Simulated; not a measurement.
# Timings for Mg2Si8: PBE, CCSD(T) and more

Mg2Si8 has 10 atoms, and is taken here as neutral and with spin multiplicity 1. A run at the CCSD(T)/def2-SVP level (180 basis functions) finished in 2.2 min, on 4 threads of an Arm Neoverse N1, building on an earlier run. Every run below took under five minutes.

Neighbour distances: Si–Si 2.31 to 2.75 Å, Mg–Si 2.62 to 2.88 Å, Mg–Mg 2.85 Å. Single points, run with an electronic-structure code. Settings: no search from other starts; started from an earlier run. Each run used 4 threads of an Arm Neoverse N1.
- PBE-D4 (def2-TZVP, 360 functions; also forces): 22 s; energy −2714.84256 hartree, HOMO–LUMO gap 1.05 eV, dipole 4.68 D
- r²SCAN-D4 (def2-TZVP, 360 functions): 41 s; energy −2715.93257 hartree, HOMO–LUMO gap 1.17 eV
- HF (def2-TZVP, 360 functions): 42 s; energy −2710.56625 hartree, HOMO–LUMO gap 5.77 eV
- PBE0-D4 (def2-TZVP, 360 functions): 57 s; energy −2715.04759 hartree, HOMO–LUMO gap 2.24 eV
- ωB97X-V (def2-TZVP, 360 functions): 92 s; energy −2715.65252 hartree, HOMO–LUMO gap 5.49 eV
- CCSD(T) (def2-SVP, 180 functions; 42 frozen orbitals): 2.2 min; energy −2710.60667 hartree, correlation energy −0.98234 hartree

No ratio to PBE-D4/def2-TZVP is drawn for the higher levels, since the runs differ in settings.

The CCSD(T)/def2-SVP run was launched with `dft run in.yaml --threads 4 --pin off --events-out ev --progress --plain --max-ram 8704MiB`.

Times are wall-clock times, each measured once on a shared host, where other jobs can slow it. The times of the program are those of a development build of December 2026. Results belong to these settings; their convergence is not shown here.
